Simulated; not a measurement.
# What HF and r²SCAN cost for SnSi2NH6Cl

SnSi2NH6Cl has 11 atoms, and is taken here as neutral and with spin multiplicity 1. A run at the r²SCAN-D4/def2-SVP level (124 basis functions) took 2.0 s, on 2 threads of a virtual AMD Turin (Zen 5). Every run below took under ten seconds.

Neighbour distances include: Sn–Cl 2.57 Å, Sn–N 2.26 Å, Si–Cl 2.15 Å, Si–N 1.68 to 1.73 Å. Single points, run with an electronic-structure code. Hardware for each run: 2 threads of a virtual AMD Turin (Zen 5).

| Method | Basis | Energy (hartree) | HOMO–LUMO gap (eV) | Wall time | Notes |
| --- | --- | --- | --- | --- | --- |
| r²SCAN-D4 | def2-SVP (124 functions) | −1311.51186 | 3.16 | 2.0 s | no search from other starts; core potential |
| HF | STO-3G (65 functions) | −7046.37818 | – | 0.72 s |  |

No cost ratio is given, since the runs differ in settings.

The r²SCAN-D4/def2-SVP run was launched with `dft run input.yaml --threads 2 --pin off --max-ram 5220MiB --events-out events.jsonl --progress --plain --runs-dir runs`.

Times are wall-clock times, each measured once on a host shared with other jobs, which makes it rough. The times of the program are those of a development build of December 2026. Unless noted, its times include a search for a lower state from other starts. The results hold for the settings shown, and need not be converged.
